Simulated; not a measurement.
# Sr4O4: results and run times by method

Sr4O4 has 8 atoms, and is taken here with a charge of −1 and with spin multiplicity 2. A run at the RPA@PBE/def2-TZVPD level (292 basis functions) took 31 s, on 4 threads of an AMD EPYC 7R43 (Zen 3), building on an earlier run. Every run below took under a minute.

Neighbour distances: Sr–Sr 3.38 to 4.11 Å, Sr–O 2.16 to 2.39 Å. Single points, computed with an electronic-structure code. Settings: unrestricted; no search from other starts. Each run used 4 threads of an AMD EPYC 7R43 (Zen 3).

| Method | Basis | Energy (hartree) | Correlation energy (hartree) | Wall time | Notes |
| --- | --- | --- | --- | --- | --- |
| PBE-D4 | def2-TZVPD (292 functions) | −423.93527 | – | 15 s | core potential; started from an earlier run; also forces |
| r²SCAN-D4 | def2-TZVPD (292 functions) | −424.13801 | – | 26 s | core potential; started from an earlier run |
| HF | STO-3G (108 functions) | −12691.40044 | – | 21 s |  |
| B3LYP-D4 | def2-TZVPD (292 functions) | −424.27474 | – | 27 s | core potential; started from an earlier run |
| PBE0-D4 | def2-TZVPD (292 functions) | −423.85902 | – | 25 s | core potential; started from an earlier run |
| r²SCANh-D4 | def2-TZVPD (292 functions) | −424.07291 | – | 39 s | core potential; started from an earlier run |
| PBE-QIDH | def2-TZVPD (292 functions) | −423.59865 | – | 31 s | 4 frozen orbitals; core potential; started from an earlier run |
| MP2 | def2-TZVPD (292 functions) | −422.99457 | −1.76231 | 22 s | 4 frozen orbitals; core potential; started from an earlier run |
| RPA@PBE | def2-TZVPD (292 functions) | −423.68144 | −2.57892 | 31 s | 4 frozen orbitals; core potential; started from an earlier run |

No ratio to PBE-D4/def2-TZVPD is drawn for the higher levels, since the runs differ in settings. The highest filled level lies above zero in at least one run, where the extra charge is then held only by the finite basis. ⟨S²⟩ of the unrestricted determinant reaches 3.42, against 0.75 for a pure spin state.

The RPA@PBE/def2-TZVPD run was launched with `dft run in.yaml --threads 4 --pin off --events-out ev --progress --plain --max-ram 4787MiB`.

Times are wall-clock times, each measured once on a host shared with other jobs, which makes it rough. The times of the program are those of a development build of December 2026. Results belong to these settings; their convergence is not shown here.
